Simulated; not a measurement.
# Ti24BO48Cl3 at 3 levels of theory: results, times and hardware

The system is a slab of composition Ti24BO48Cl3. A run at the HSE06-D3(BJ) level (76 atoms, 3×2×1 k mesh) finished in 61 s, on one NVIDIA H100 GPU and 4 threads of an AMD EPYC 7R13 (Zen 3). Every run below took under five minutes.

Cell: 76 atoms, edges of 6.497, 8.877 and 27.775 Å, angles of 90°. Single points, computed with an electronic-structure code. Settings: a 3×2×1 k mesh; no spin polarisation. Each run used one NVIDIA H100 GPU and 4 threads of an AMD EPYC 7R13 (Zen 3).
- PBE (plane waves to 420 eV with PAW; also forces): 3.7 s; gap 1.72 eV, largest force 3.616 eV/Å
- r²SCAN (plane waves to 500 eV with PAW; also forces): 11 s; gap 1.99 eV, largest force 3.809 eV/Å
- HSE06-D3(BJ) (plane waves to 420 eV with PAW): 61 s; gap 3.03 eV

No ratio to PBE is drawn for r²SCAN or HSE06-D3(BJ), since the runs differ in settings. From PBE to HSE06-D3(BJ) the gap goes from 1.72 to 3.03 eV. The forces show that the atoms are well away from equilibrium.

Each time is the wall time of a single run on a host shared with other jobs, which makes it rough. Other jobs may have used the GPU too. The program was a development build of December 2026, and later builds may differ in speed. Gaps lie between the cell's highest filled and lowest empty level on the k mesh. Results belong to these settings; their convergence is not shown here.
